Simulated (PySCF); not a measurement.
Timings for C2H4NS: PBE, PBE0 and more

C2H4NS (SMILES CC([NH-])=S) has 8 atoms, and is taken here with a charge of −1 and with spin multiplicity 1. A run at the PBE0-D3(BJ)/ma-def2-TZVP level (170 basis functions) took 6.5 s in PySCF, on 1 thread of an Arm Neoverse V1. Every run below took under a minute.

Neighbour distances include: C–S 1.73 Å, C–N 1.30 Å, C–C 1.53 Å, N–H 1.03 Å. Single points, computed with PySCF 2.14.0 (with in-house routines). Settings: ma-def2-TZVP (170 functions); density fitting. Hardware for each run: 1 thread of an Arm Neoverse V1.

Method       Energy (hartree)  HOMO–LUMO gap (eV)  Wall time  Notes
LDA          −529.13069        2.41                9.1 s
PBE-D3(BJ)   −531.33184        2.26                11 s
HF           −530.11362        7.32                1.4 s
PBE0-D3(BJ)  −531.36779        3.77                6.5 s      also fields on a grid

No ratio to PBE-D3(BJ) is drawn for PBE0-D3(BJ), since the runs differ in settings. The highest filled level lies above zero in at least one run, where the extra charge is then held only by the finite basis.

Each time is the wall time of a single run on a host shared with other jobs, which makes it rough. The results hold for the settings shown, and need not be converged.
